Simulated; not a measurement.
How long does RPA@PBE take for C20H4F8MnN5?

C20H4F8MnN5 has 38 atoms, and is taken here as neutral and with spin multiplicity 3, which need not be its ground state. A run at the RPA@PBE/def2-SVP level (513 basis functions) took 14 s, on one NVIDIA H100 GPU and 2 threads of an AMD EPYC 7R13 (Zen 3), building on an earlier run.

Neighbour distances include: Mn–N 1.50 to 2.18 Å, C–F 1.33 Å, C–N 1.37 to 1.38 Å, C–C 1.37 to 1.45 Å. Single points, computed with an electronic-structure code. Settings: unrestricted; no search from other starts; started from an earlier run. Hardware for each run: one NVIDIA H100 GPU and 2 threads of an AMD EPYC 7R13 (Zen 3).

Method      Basis                     Energy (hartree)  Correlation energy (hartree)  Wall time  Notes
PBE-D4      def2-SVP (513 functions)  −2984.45541       –                             4.9 s      density fitting
revPBE-D4   def2-SVP (513 functions)  −2986.12897       –                             5.5 s      density fitting
r²SCAN-D4   def2-SVP (513 functions)  −2985.63808       –                             8.5 s      density fitting
HF          6-31G (332 functions)     −2976.34262       –                             8.0 s
B3LYP-D4    6-31G (332 functions)     −2987.51157       –                             8.0 s
PBE0-D4     def2-SVP (513 functions)  −2984.40491       –                             7.0 s      density fitting
r²SCANh-D4  def2-SVP (513 functions)  −2985.49538       –                             9.1 s      density fitting
B2PLYP      def2-SVP (513 functions)  −2984.59055       –                             10 s       38 frozen orbitals; density fitting
MP2         def2-SVP (513 functions)  −2980.45275       −4.93533                      11 s       38 frozen orbitals
RPA@PBE     def2-SVP (513 functions)  −2982.74901       −7.77076                      14 s       38 frozen orbitals

No ratio to PBE-D4/def2-SVP is drawn for the higher levels, because of different settings or a start from an earlier run. ⟨S²⟩ of the unrestricted determinant reaches 6.16, against 2.00 for a pure spin state.

The RPA@PBE/def2-SVP run was launched with:
    dft run in.yaml --threads 2 --pin off --events-out ev --progress --plain --max-ram 20480MiB --backend cuda --devices 0, --max-vram 18GiB

Each time is the wall time of a single run on a host shared with other jobs, which makes it rough. Other jobs may have used the GPU too. The times of the program are those of a development build of December 2026. Results belong to these settings; their convergence is not shown here.
